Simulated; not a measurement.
# Sn2Cl4 at 2 levels of theory: results, times and hardware

Sn2Cl4 has 6 atoms, and is taken here with a charge of −1 and with spin multiplicity 2. A run at the PBE0-D4/def2-TZVPD level (296 basis functions) needed 21 s, on 4 threads of an Arm Neoverse V2. Every run below took under a minute.

Neighbour distances: Sn–Cl 2.42 to 2.71 Å. Single points, run with an electronic-structure code. Settings: def2-TZVPD (296 functions); unrestricted; no search from other starts; core potential. Hardware for each run: 4 threads of an Arm Neoverse V2.
- PBE-D4 (started from an earlier run): 8.0 s; energy −2269.04437 hartree
- PBE0-D4: 21 s; energy −2269.19089 hartree

No ratio is drawn from the two times, since the runs differ in settings. The highest filled level lies above zero in at least one run, where the extra charge is then held only by the finite basis.

The PBE0-D4 run was launched with `dft run in.yaml --threads 4 --pin off --events-out ev --progress --plain --max-ram 4787MiB`.

Times are wall-clock times, each measured once on a host shared with other jobs, which makes it rough. The program was a development build of December 2026, and later builds may differ in speed. Results belong to these settings; their convergence is not shown here.
